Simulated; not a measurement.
What r²SCAN and CCSD(T) cost for CAlBrO

CAlBrO has 4 atoms, and is taken here with a charge of −1 and with spin multiplicity 2. A run at the CCSD(T)/def2-SVPD level (108 basis functions) needed 53 s, on 2 threads of an Arm Neoverse V2.

Neighbour distances: Al–Br 2.49 Å, Al–O 1.93 Å, C–O 1.21 Å. Single points, computed with an electronic-structure code. Settings: unrestricted. Each run used 2 threads of an Arm Neoverse V2.

Method   Basis                        Energy (hartree)  Correlation energy (hartree)  Wall time  Notes
PBE0     def2-TZVPD (177 functions)   −2929.47432       –                             17 s       also forces
MP2      def2-TZVPPD (182 functions)  −2927.85658       −0.68779                      36 s       16 frozen orbitals
CCSD(T)  def2-SVPD (108 functions)    −2927.26996       −0.62776                      53 s       16 frozen orbitals

No ratio to PBE0/def2-TZVPD is drawn for MP2/def2-TZVPPD or CCSD(T)/def2-SVPD, since the runs differ in settings. The highest filled level lies above zero in at least one run, where the extra charge is then held only by the finite basis.

Another geometry was used too. Neighbour distances: Al–Br 2.50 Å, Al–O 1.75 Å, C–O 1.26 Å. Single point, run with an electronic-structure code. Settings: def2-SVPD (108 functions); unrestricted; no search from other starts. r²SCAN-D4 took 3.9 s on 2 threads of an Arm Neoverse V2. Result: energy −2929.39423 hartree.

The CCSD(T)/def2-SVPD run was launched with:
    dft run input.yaml --threads 2 --pin off --max-ram 4350MiB --events-out events.jsonl --progress --plain --runs-dir runs

Times are wall-clock times, each measured once on a host shared with other jobs, which makes it rough. The program was a development build of December 2026, and later builds may differ in speed. Unless noted, its times include a search for a lower state from other starts. Results belong to these settings; their convergence is not shown here.
